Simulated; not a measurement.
C2H11AlClNSi: results and run times by method

C2H11AlClNSi (SMILES [CH3][Al-]([CH3])([Cl])[NH2+][SiH3]) has 17 atoms, and is taken here as neutral and with spin multiplicity 1. A run at the CCSD(T)/def2-SVP level (151 basis functions) needed 25 s, on 4 threads of an Arm Neoverse V2. Every run below took under a minute.

Neighbour distances include: Al–Cl 2.17 Å, Si–N 1.79 Å, Al–N 2.07 Å, Al–C 1.96 Å. Single points, computed with an electronic-structure code. Each one ran with 4 threads of an Arm Neoverse V2.

Method        Basis                       Energy (hartree)  Correlation energy (hartree)  HOMO–LUMO gap (eV)  Dipole (D)  Wall time  Notes
LDA           def2-TZVPP (373 functions)  −1124.96722       –                             4.25                –           2.9 s
BLYP-D4       def2-TZVPP (373 functions)  −1129.87530       –                             4.30                –           5.5 s
B97M-V        def2-TZVPP (373 functions)  −1129.67873       –                             4.80                –           21 s
r²SCAN-D4     def2-TZVPP (373 functions)  −1129.77265       –                             5.03                5.26        11 s       also forces
CAM-B3LYP-D4  def2-TZVPP (373 functions)  −1129.90004       –                             8.72                –           11 s
HSE06-D4      def2-TZVPP (373 functions)  −1129.35811       –                             5.67                –           9.5 s
PBE0-D4       def2-TZVPP (373 functions)  −1129.38813       –                             6.44                –           9.0 s
B2PLYP        def2-TZVPP (373 functions)  −1129.43983       –                             –                   –           15 s       18 frozen orbitals
MP2           def2-TZVPP (373 functions)  −1128.16098       −0.98851                      –                   –           10 s       18 frozen orbitals
RPA@PBE       def2-TZVPP (373 functions)  −1128.81062       −1.70811                      –                   –           14 s       18 frozen orbitals
CCSD(T)       def2-SVP (151 functions)    −1127.55352       −0.88041                      –                   –           25 s       18 frozen orbitals

With matching settings and hardware, B2PLYP/def2-TZVPP took about 5.2 times as long as LDA/def2-TZVPP, MP2/def2-TZVPP about 3.4 times and RPA@PBE/def2-TZVPP about 4.8 times. No ratio to LDA/def2-TZVPP is drawn for r²SCAN-D4/def2-TZVPP or CCSD(T)/def2-SVP, since the runs differ in settings.

The CCSD(T)/def2-SVP run was launched with:
    dft run in.yaml --threads 4 --pin off --events-out ev --progress --plain --max-ram 11315MiB

Times are wall-clock times, each measured once on a shared host, where other jobs can slow it. The times of the program are those of a development build of December 2026. Unless noted, its times include a search for a lower state from other starts. Results belong to these settings; their convergence is not shown here.
